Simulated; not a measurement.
# CH3B2FO: results and run times by method

CH3B2FO (SMILES BB1OC1F) has 8 atoms, and is taken here as neutral and with spin multiplicity 3, which need not be its ground state. A run at the CAM-B3LYP-D3(BJ)-ATM/def2-TZVP level (173 basis functions) needed 11 s, on 2 threads of an Arm Neoverse V1. Every run below took under a minute.

Neighbour distances include: C–F 1.35 Å, C–O 1.42 Å, B–O 1.35 Å, B–C 1.53 Å. Single points with forces, run with an electronic-structure code. Settings: def2-TZVP (173 functions); unrestricted. Each one ran with 2 threads of an Arm Neoverse V1.

| Method | Energy (hartree) | Dipole (D) | Wall time | Notes |
| --- | --- | --- | --- | --- |
| CAM-B3LYP-D3(BJ)-ATM | −264.48810 | 3.70 | 11 s |  |
| LC-ωPBE | −264.41613 | 3.85 | 16 s | density fitting |

No cost ratio is given, since the runs differ in settings.

The CAM-B3LYP-D3(BJ)-ATM run was launched with `dft run in.yaml --threads 2 --pin off --events-out ev --progress --plain --max-ram 4352MiB`.

Each time is the wall time of a single run on a shared host, where other jobs can slow it. The times of the program are those of a development build of December 2026. Unless noted, its times include a search for a lower state from other starts. The results hold for the settings shown, and need not be converged.
